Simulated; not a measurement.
What PBE and r²SCAN cost for ZrNi3

The system is a crystal of composition ZrNi3. A relaxation of cell and atoms at the r²SCAN level (8 atoms, 8×8×8 k mesh) needed 2.7 min, on 1 thread of a virtual AMD Turin (Zen 5). Every run below took under five minutes.

Starting cell: 8 atoms, space group Pm-3n, edges of 4.748 Å, angles of 90°, 13.38 Å³ per atom. Relaxations of cell and atoms, run with an electronic-structure code. Settings: an 8×8×8 k mesh; no spin polarisation.

Method  Basis        Relaxed volume (Å³/atom)  Gap (eV)  Wall time  Hardware
PBE     PAW, 420 eV  13.62                     none      47 s       1 thread, Arm Neoverse V2
r²SCAN  PAW, 500 eV  13.22                     none      2.7 min    1 thread, virtual AMD Turin (Zen 5)

No ratio is drawn from the two times, since the runs differ in hardware and settings.

The r²SCAN run was launched with:
    dft run input.yaml --threads 1 --pin off --max-ram 3072MiB --backend cpu --events-out ev --progress --plain --runs-dir out

Each time is the wall time of a single run on a shared host, where other jobs can slow it. The program was a development build of December 2026, and later builds may differ in speed. The results hold for the settings shown, and need not be converged.
